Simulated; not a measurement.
# The cost of calculations on C2H3BOS

C2H3BOS (SMILES O=BC=CS) has 8 atoms, and is taken here as neutral and with spin multiplicity 1. A run at the CCSD(T)/def2-SVP level (89 basis functions) finished in 9.3 s, on 2 threads of an Intel Xeon at 2.5 GHz (Skylake/Cascade Lake). Every run below took under a minute.

Neighbour distances include: C–S 1.73 Å, B–O 1.21 Å, C–C 1.35 Å, B–C 1.51 Å. Single points, computed with an electronic-structure code. Hardware for each run: 2 threads of an Intel Xeon at 2.5 GHz (Skylake/Cascade Lake).
- MP2 (def2-TZVPP, 208 functions; 9 frozen orbitals): 11 s; energy −575.49045 hartree, correlation energy −0.81324 hartree
- CCSD(T) (def2-SVP, 89 functions; 9 frozen orbitals): 9.3 s; energy −575.04763 hartree, correlation energy −0.71377 hartree

No ratio is drawn from the two times, since the runs differ in settings.

Another geometry was used too. Neighbour distances include: C–S 1.74 Å, B–O 1.19 Å, C–C 1.34 Å, B–C 1.52 Å. Single point, run with an electronic-structure code. Settings: def2-SVP (89 functions); no search from other starts. r²SCAN-D4 took 2.4 s on 2 threads of an Intel Xeon at 2.5 GHz (Skylake/Cascade Lake). Result: energy −575.93260 hartree.

The CCSD(T)/def2-SVP run was launched with `dft run input.yaml --threads 2 --pin off --max-ram 4350MiB --events-out events.jsonl --progress --plain --runs-dir runs`.

Each time is the wall time of a single run on a shared host, where other jobs can slow it. The program was a development build of December 2026, and later builds may differ in speed. Unless noted, its times include a search for a lower state from other starts. Results belong to these settings; their convergence is not shown here.
